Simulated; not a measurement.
How long does CCSD(T) take for CH6AlNOSSi?

CH6AlNOSSi has 12 atoms, and is taken here as neutral and with spin multiplicity 1. A run at the CCSD(T)/def2-TZVPP level (303 basis functions) finished in 8.5 s, on one NVIDIA H100 GPU and 2 threads of an AMD EPYC 7R13 (Zen 3).

Neighbour distances include: Al–Si 2.46 Å, C–S 1.62 Å, Si–O 1.76 Å, Al–N 2.09 Å. Single points, computed with an electronic-structure code. Hardware for each run: one NVIDIA H100 GPU and 2 threads of an AMD EPYC 7R13 (Zen 3).

Method     Basis                       Energy (hartree)  Correlation energy (hartree)  HOMO–LUMO gap (eV)  Dipole (D)  Wall time  Notes
PBE-D4     def2-TZVPP (303 functions)  −1101.30230       –                             3.11                2.34        13 s       also forces
r²SCAN-D4  def2-TZVPP (303 functions)  −1101.77766       –                             3.50                2.44        9.5 s      also forces
B3LYP-D4   def2-TZVPP (303 functions)  −1102.02653       –                             4.79                2.44        9.0 s      also forces
PBE0-D4    def2-TZVPP (303 functions)  −1101.38706       –                             5.26                –           7.5 s
ωB97X-V    def2-TZVPP (303 functions)  −1101.74264       –                             9.81                –           8.5 s
B2PLYP     def2-TZVPP (303 functions)  −1101.45108       –                             –                   –           5.5 s      18 frozen orbitals
MP2        def2-QZVPP (561 functions)  −1100.27759       −1.05283                      –                   –           17 s       18 frozen orbitals
CCSD(T)    def2-TZVPP (303 functions)  −1100.26625       −1.07654                      –                   –           8.5 s      18 frozen orbitals

No ratio to PBE-D4/def2-TZVPP is drawn for the higher levels, because of different settings or a GPU on a shared host. A busy host probably lengthened several of these runs.

The CCSD(T)/def2-TZVPP run was launched with:
    dft run in.yaml --threads 2 --pin off --events-out ev --progress --plain --max-ram 32768MiB --backend cuda --devices 0, --max-vram 18GiB

Each time is the wall time of a single run on a host shared with other jobs, which makes it rough. Other jobs may have used the GPU too. The times of the program are those of a development build of December 2026. Unless noted, its times include a search for a lower state from other starts. The results hold for the settings shown, and need not be converged.
